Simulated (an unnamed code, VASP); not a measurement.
# Timings for ZnSi15: PBE and HSE06

The system is a supercell of composition ZnSi15. A run at the HSE06 level (16 atoms, 2×2×2 k mesh) needed 3.6 min in VASP, on one NVIDIA H100 GPU and 1 MPI rank on an AMD EPYC 7R13 (Zen 3).

Cell: 16 atoms, edges of 7.694 Å, angles of 60°, 20.13 Å³ per atom. Single point with forces, stress and fields on a grid, run with VASP 6.6.1. Settings: plane waves to 400 eV with PAW (Si, Zn); a 2×2×2 k mesh; no spin polarisation. HSE06 (PRECFOCK = Fast) took 3.6 min on one NVIDIA H100 GPU and 1 MPI rank on an AMD EPYC 7R13 (Zen 3). Result: no gap, pressure 0.9 GPa, largest force 0.036 eV/Å.

The time of HSE06 includes a first step with PBE, which took 19 s. A busy host probably lengthened the run of HSE06.

Another structure of this composition, at the start: 16 atoms, edges of 7.736 Å, angles of 60°, 20.46 Å³ per atom. Relaxation of the atoms, run with the unnamed code. Further output: fields on a grid. Settings: plane waves to 420 eV with PAW; a 2×2×2 k mesh; no spin polarisation. PBE result: no gap.

Each step of the HSE06 run was launched with `mpirun -np 1 vasp_std > vasp.out`.

Each time is the wall time of a single run on a host shared with other jobs, which makes it rough. Other jobs may have used the GPU too. The unnamed code was a development build of December 2026. The 2×2×2 mesh is coarse, and a denser one would cost more. The results hold for the settings shown, and need not be converged.
